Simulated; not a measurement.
# The cost of calculations on B4As4H14

B4As4H14 has 22 atoms, and is taken here as neutral and with spin multiplicity 3, which need not be its ground state. A run at the PBE0-D4/def2-SVP level (254 basis functions) took 47 s, on 4 threads of an Intel Xeon 6975P-C (Granite Rapids).

Neighbour distances: B–As 2.06 to 2.07 Å, As–H 1.51 Å, B–H 1.21 Å. Single points, computed with an electronic-structure code. Settings: def2-SVP (254 functions); unrestricted; no search from other starts. Hardware for each run: 4 threads of an Intel Xeon 6975P-C (Granite Rapids).
- PBE-D4 (started from an earlier run): 20 s; energy −9048.47869 hartree
- PBE0-D4: 47 s; energy −9048.77439 hartree

No ratio is drawn from the two times, since the runs differ in settings.

The PBE0-D4 run was launched with `dft run in.yaml --threads 4 --pin off --events-out ev --progress --plain --max-ram 6963MiB`.

Times are wall-clock times, each measured once on a host shared with other jobs, which makes it rough. The times of the program are those of a development build of December 2026. The results hold for the settings shown, and need not be converged.
